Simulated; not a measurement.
# CuCd: results and run times by method

The system is a crystal of composition CuCd. A relaxation of cell and atoms at the r²SCAN level (4 atoms, 12×12×8 k mesh) needed 3.8 min, on 1 thread of an AMD EPYC 7R43 (Zen 3). Every run below took under five minutes.

Starting cell: 4 atoms, space group P6_3/mmc, edges of 4.190, 4.190 and 5.075 Å, angles of 90°, 90° and 120°, 19.29 Å³ per atom. Relaxation of cell and atoms, run with an electronic-structure code. Settings: plane waves to 500 eV with PAW; a 12×12×8 k mesh; no spin polarisation. r²SCAN took 3.8 min on 1 thread of an AMD EPYC 7R43 (Zen 3). Result: relaxed volume 18.32 Å³/atom, no gap.

Starting cell: 4 atoms, space group P6_3/mmc, edges of 4.171, 4.171 and 5.036 Å, angles of 90°, 90° and 120°, 18.97 Å³ per atom. Relaxation of cell and atoms, run with an electronic-structure code. Settings: plane waves to 420 eV with PAW; a 12×12×8 k mesh; no spin polarisation. PBEsol took 1.7 min on 1 thread of an Arm Neoverse V2. Result: relaxed volume 17.86 Å³/atom, no gap.

The r²SCAN run was launched with `dft run input.yaml --threads 1 --pin off --max-ram 2560MiB --backend cpu --events-out ev --progress --plain --runs-dir out`.

Times are wall-clock times, each measured once on a host shared with other jobs, which makes it rough. The times of the program are those of a development build of December 2026. Results belong to these settings; their convergence is not shown here.
